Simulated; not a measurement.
# VInO4: results and run times by method

The system is a crystal of composition VInO4. A run at the HSE06 level (12 atoms, 4×4×2 k mesh) took 63 s, on one NVIDIA H100 GPU and 2 threads of an AMD EPYC 7R13 (Zen 3). Every run below took under five minutes.

Cell: 12 atoms, space group Cmcm, edges of 5.139, 5.139 and 6.644 Å, angles of 90°, 90° and 112°, 13.55 Å³ per atom. Single points with forces, stress and bands on a path, computed with an electronic-structure code. Settings: no spin polarisation. Each run used one NVIDIA H100 GPU and 2 threads of an AMD EPYC 7R13 (Zen 3).

| Method | Basis | k mesh | Gap (eV) | Pressure (GPa) | Largest force (eV/Å) | Wall time | Notes |
| --- | --- | --- | --- | --- | --- | --- | --- |
| PBE | PAW, 420 eV | 6×6×4 | 3.17 | 5.1 | 0.305 | 9.2 s |  |
| r²SCAN | PAW, 500 eV | 6×6×4 | 3.60 | 0.0 | 0.001 | 6.4 s | also fields on a grid |
| HSE06 | PAW, 420 eV | 4×4×2 | 4.71 | −1.9 | 0.701 | 63 s |  |
| PBE0 | PAW, 420 eV | 4×4×2 | 5.48 | −2.0 | 0.707 | 69 s |  |

No ratio to PBE is drawn for r²SCAN, HSE06 or PBE0, since the runs differ in settings.

Starting cell: 12 atoms, space group Cmcm, edges of 5.098, 5.098 and 6.548 Å, angles of 90°, 90° and 111.9°, 13.16 Å³ per atom. Relaxation of the atoms, run with an electronic-structure code. Further output: DOS, Bader charges, populations and fields on a grid. Settings: plane waves to 500 eV with PAW; a 5×5×3 k mesh; no spin polarisation; started from an earlier run. r²SCAN took 1.9 min on 2 threads of an Arm Neoverse V2. Result: gap 3.69 eV.

The r²SCAN (relaxation) run was launched with `dft run input.yaml --threads 2 --pin off --max-ram 3584MiB --backend cpu --events-out ev --progress --plain --runs-dir out`.

Times are wall-clock times, each measured once on a shared host, where other jobs can slow it. Other jobs may have used the GPU too. The times of the program are those of a development build of December 2026. Gaps are read on the k mesh, which can miss the band edges. Results belong to these settings; their convergence is not shown here.
